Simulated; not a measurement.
# C2HFIn: results and run times by method

C2HFIn has 5 atoms, and is taken here with a charge of +1 and with spin multiplicity 3, which need not be its ground state. A run at the r²SCAN-D4/def2-SVP level (73 basis functions) finished in 10 s, on 1 thread of an AMD EPYC (Zen 3). Every run below took under a minute.

Neighbour distances: C–F 1.33 Å, C–C 1.35 Å, C–H 1.07 Å. No bond of normal length joins C2HF and In, which come within 2.77 Å. Single points, computed with an electronic-structure code. Settings: unrestricted. Hardware for each run: 1 thread of an AMD EPYC (Zen 3).

| Method | Basis | Energy (hartree) | Wall time | Notes |
| --- | --- | --- | --- | --- |
| r²SCAN-D4 | def2-SVP (73 functions) | −366.20069 | 10 s | no search from other starts; core potential |
| HF | STO-3G (43 functions) | −5855.96198 | 17 s |  |

No ratio is drawn from the two times, since the runs differ in settings. ⟨S²⟩ of the unrestricted determinant reaches 2.21, against 2.00 for a pure spin state.

The r²SCAN-D4/def2-SVP run was launched with `dft run input.yaml --threads 1 --pin off --max-ram 2610MiB --events-out events.jsonl --progress --plain --runs-dir runs`.

Times are wall-clock times, each measured once on a shared host, where other jobs can slow it. The times of the program are those of a development build of December 2026. Unless noted, its times include a search for a lower state from other starts. The results hold for the settings shown, and need not be converged.
